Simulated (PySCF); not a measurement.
# C4H5P: results and run times by method

C4H5P (SMILES C=CP1C=C1) has 10 atoms, and is taken here as neutral and with spin multiplicity 1. An NMR calculation at the PBE0/pcSseg-1 level (117 basis functions) finished in 7.1 s in PySCF, on 1 thread of an AMD EPYC 7R43 (Zen 3). Every run below took under a minute.

Neighbour distances: C–P 1.83 to 1.84 Å, C–C 1.30 to 1.34 Å, C–H 1.09 to 1.10 Å. NMR calculations, computed with PySCF 2.14.0 (with in-house routines). Settings: density fitting. Hardware for each run: 1 thread of an AMD EPYC 7R43 (Zen 3).
- KT2 (pcSseg-2, 257 functions): 34 s; mean C shielding 47.3 ppm, mean H shielding 24.42 ppm, HOMO–LUMO gap 3.86 eV
- PBE0 (pcSseg-1, 117 functions; continuum solvent, chloroform): 7.1 s; mean C shielding 42.7 ppm, mean H shielding 24.17 ppm, HOMO–LUMO gap 6.03 eV

No ratio is drawn from the two times, since the runs differ in settings.

Times are wall-clock times, each measured once on a shared host, where other jobs can slow it. The results hold for the settings shown, and need not be converged.
